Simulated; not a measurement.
# The cost of calculations on Lu2IrNi

The system is a crystal of composition Lu2IrNi. A relaxation of cell and atoms at the r²SCAN level (4 atoms, 12×12×12 k mesh) took 3.3 min, on 1 thread of an Intel Xeon Platinum 8375C (Ice Lake). Every run below took under five minutes.

Starting cell: 4 atoms, space group Fm-3m, edges of 4.726 Å, angles of 60°, 18.65 Å³ per atom. Relaxations of cell and atoms, run with an electronic-structure code. Settings: a 12×12×12 k mesh; no spin polarisation.

| Method | Basis | Relaxed volume (Å³/atom) | Gap (eV) | Wall time | Hardware |
| --- | --- | --- | --- | --- | --- |
| PBE | PAW, 420 eV | 18.60 | none | 91 s | 1 thread, Arm Neoverse V1 |
| r²SCAN | PAW, 500 eV | 18.14 | none | 3.3 min | 1 thread, Intel Xeon Platinum 8375C (Ice Lake) |

No cost ratio is given, since the runs differ in hardware and settings.

The r²SCAN run was launched with `dft run input.yaml --threads 1 --pin off --max-ram 2560MiB --backend cpu --events-out ev --progress --plain --runs-dir out`.

Each time is the wall time of a single run on a shared host, where other jobs can slow it. The program was a development build of December 2026, and later builds may differ in speed. Results belong to these settings; their convergence is not shown here.
